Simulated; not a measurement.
C2F2S at 11 levels of theory: results, times and hardware

C2F2S (SMILES FC1=C(F)S1) has 5 atoms, and is taken here as neutral and with spin multiplicity 1. A run at the CCSD(T)/def2-TZVPP level (166 basis functions) took 44 s, on 2 threads of an Arm Neoverse V1. Every run below took under a minute.

Neighbour distances: C–S 1.83 Å, C–F 1.29 Å, C–C 1.27 Å. Single points, run with an electronic-structure code. Each run used 2 threads of an Arm Neoverse V1.

Method     Basis                       Energy (hartree)  Correlation energy (hartree)  HOMO–LUMO gap (eV)  Dipole (D)  Wall time  Notes
LDA        def2-TZVPP (166 functions)  −670.77356        –                             2.61                –           1.0 s
revPBE-D4  def2-TZVPP (166 functions)  −673.94027        –                             2.64                –           1.6 s
B97M-V     def2-TZVPP (166 functions)  −673.90325        –                             3.07                –           6.0 s
r²SCAN-D4  def2-TZVPP (166 functions)  −673.92476        –                             2.93                1.06        4.3 s      also forces
HSE06-D4   def2-TZVPP (166 functions)  −673.64490        –                             4.11                –           2.4 s
PBE0-D4    def2-TZVPP (166 functions)  −673.66391        –                             4.90                –           2.2 s
ωB97X-V    def2-TZVPP (166 functions)  −673.92232        –                             9.60                –           6.0 s
B2PLYP     def2-TZVPP (166 functions)  −673.77973        –                             –                   –           3.9 s      9 frozen orbitals
MP2        def2-QZVPP (298 functions)  −673.18498        −1.04856                      –                   –           12 s       9 frozen orbitals
RPA@PBE    def2-TZVPP (166 functions)  −673.52233        −1.47214                      –                   –           3.7 s      9 frozen orbitals
CCSD(T)    def2-TZVPP (166 functions)  −673.13438        −1.02135                      –                   –           44 s       9 frozen orbitals

With matching settings and hardware, B2PLYP/def2-TZVPP took about 3.9 times as long as LDA/def2-TZVPP, RPA@PBE/def2-TZVPP about 3.7 times and CCSD(T)/def2-TZVPP about 44 times. No ratio to LDA/def2-TZVPP is drawn for r²SCAN-D4/def2-TZVPP or MP2/def2-QZVPP, since the runs differ in settings.

The CCSD(T)/def2-TZVPP run was launched with:
    dft run in.yaml --threads 2 --pin off --events-out ev --progress --plain --max-ram 4352MiB

Each time is the wall time of a single run on a host shared with other jobs, which makes it rough. The times of the program are those of a development build of December 2026. Unless noted, its times include a search for a lower state from other starts. Results belong to these settings; their convergence is not shown here.
